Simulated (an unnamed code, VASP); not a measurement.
# What r²SCAN cost for TiAl14

The system is a slab of composition TiAl14. A relaxation of the atoms at the r²SCAN level (15 atoms, 6×6×1 k mesh) finished in 20 s in the unnamed code, on 4 threads of an Intel Xeon 6975P-C (Granite Rapids).

Starting cell: 15 atoms, edges of 4.888, 4.888 and 21.217 Å, angles of 90°, 90° and 120°. Relaxation of the atoms, computed with the unnamed code. Settings: plane waves to 500 eV with PAW (an earlier set); a 6×6×1 k mesh; no spin polarisation. r²SCAN took 20 s on 4 threads of an Intel Xeon 6975P-C (Granite Rapids). Result: no gap.

Another structure of this composition, at the start: 15 atoms, edges of 4.949, 4.949 and 21.332 Å, angles of 90°, 90° and 120°. Relaxation of the atoms, computed with VASP 6.6.1. Settings: plane waves to 450 eV with PAW (Al, Ti_sv); a 9×9×1 k mesh; no spin polarisation; PBE. Result: no gap.

The r²SCAN run was launched with `dft run input.yaml --threads 4 --pin off --max-ram 10240MiB --backend cpu --events-out ev --progress --plain --runs-dir out`.

Times are wall-clock times, each measured once on a host shared with other jobs, which makes it rough. The times of the unnamed code are those of a development build of December 2026. Results belong to these settings; their convergence is not shown here.
